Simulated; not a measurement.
# Timings for Al2H2Cl4: HF and r²SCAN

Al2H2Cl4 (SMILES [Cl][AlH-]([Cl])[Cl+][AlH-]=[Cl+]) has 8 atoms, and is taken here as neutral and with spin multiplicity 1. A run at the r²SCAN-D4/def2-SVP level (118 basis functions) needed 2.7 s, on 2 threads of an Arm Neoverse V2.

Neighbour distances: Al–Cl 2.01 to 2.30 Å, Al–H 1.52 to 1.54 Å. Single points, run with an electronic-structure code. Each run used 2 threads of an Arm Neoverse V2.

| Method | Basis | Energy (hartree) | HOMO–LUMO gap (eV) | Wall time | Notes |
| --- | --- | --- | --- | --- | --- |
| r²SCAN-D4 | def2-SVP (118 functions) | −2326.22150 | 4.51 | 2.7 s | no search from other starts |
| HF | STO-3G (56 functions) | −2297.88450 | – | 0.26 s |  |

No ratio is drawn from the two times, since the runs differ in settings.

The r²SCAN-D4/def2-SVP run was launched with `dft run input.yaml --threads 2 --pin off --max-ram 5220MiB --events-out events.jsonl --progress --plain --runs-dir runs`.

Each time is the wall time of a single run on a shared host, where other jobs can slow it. The times of the program are those of a development build of December 2026. Unless noted, its times include a search for a lower state from other starts. Results belong to these settings; their convergence is not shown here.
